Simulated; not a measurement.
# NiAl3 at 7 levels of theory: results, times and hardware

NiAl3 has 4 atoms, and is taken here as neutral and with spin multiplicity 2. A run at the RPA@PBE/def2-TZVP level (156 basis functions) took 7.5 s, on 2 threads of an Arm Neoverse V2, building on an earlier run. Every run below took under a minute.

Neighbour distances: Ni–Al 2.22 Å, Al–Al 2.66 Å. Single points, run with an electronic-structure code. Settings: def2-TZVP (156 functions); unrestricted; no search from other starts; started from an earlier run. Hardware for each run: 2 threads of an Arm Neoverse V2.

| Method | Energy (hartree) | Correlation energy (hartree) | Wall time | Notes |
| --- | --- | --- | --- | --- |
| PBE-D4 | −2235.05210 | – | 4.2 s |  |
| r²SCAN-D4 | −2235.56456 | – | 14 s |  |
| HF | −2232.48015 | – | 20 s |  |
| PBE0-D4 | −2235.05294 | – | 8.5 s |  |
| ωB97X-V | −2235.31027 | – | 54 s |  |
| B2PLYP | −2235.05137 | – | 35 s | 20 frozen orbitals |
| RPA@PBE | −2233.66418 | −1.36107 | 7.5 s | 20 frozen orbitals |

No ratio to PBE-D4 is drawn for the higher levels, because of a start from an earlier run. ⟨S²⟩ of the unrestricted determinant reaches 1.87, against 0.75 for a pure spin state.

The RPA@PBE run was launched with `dft run in.yaml --threads 2 --pin off --events-out ev --progress --plain --max-ram 4352MiB`.

Times are wall-clock times, each measured once on a host shared with other jobs, which makes it rough. The program was a development build of December 2026, and later builds may differ in speed. Results belong to these settings; their convergence is not shown here.
